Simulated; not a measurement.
# TiFe2Al at 2 levels of theory: results, times and hardware

The system is a crystal of composition TiFe2Al. A relaxation of cell and atoms at the r²SCAN level (4 atoms, 14×14×14 k mesh) needed 4.3 min, on 1 thread of an Arm Neoverse V1.

Starting cell: 4 atoms, space group Fm-3m, edges of 4.119 Å, angles of 60°, 12.36 Å³ per atom. Relaxations of cell and atoms, computed with an electronic-structure code. Further output: populations. Settings: a 14×14×14 k mesh; spin-polarised. Hardware for each run: 1 thread of an Arm Neoverse V1.
- PBE (plane waves to 420 eV with PAW): 64 s; relaxed volume 12.36 Å³/atom, no gap, net moment 0.93 μB
- r²SCAN (plane waves to 500 eV with PAW): 4.3 min; relaxed volume 12.14 Å³/atom, no gap, net moment 0.97 μB

No ratio is drawn from the two times, since the runs differ in settings.

The r²SCAN run was launched with `dft run input.yaml --threads 1 --pin off --max-ram 2560MiB --backend cpu --events-out ev --progress --plain --runs-dir out`.

Times are wall-clock times, each measured once on a shared host, where other jobs can slow it. The times of the program are those of a development build of December 2026. With spin, its times can include a search for a lower state. Some runs may not have reached the lowest state. The results hold for the settings shown, and need not be converged.
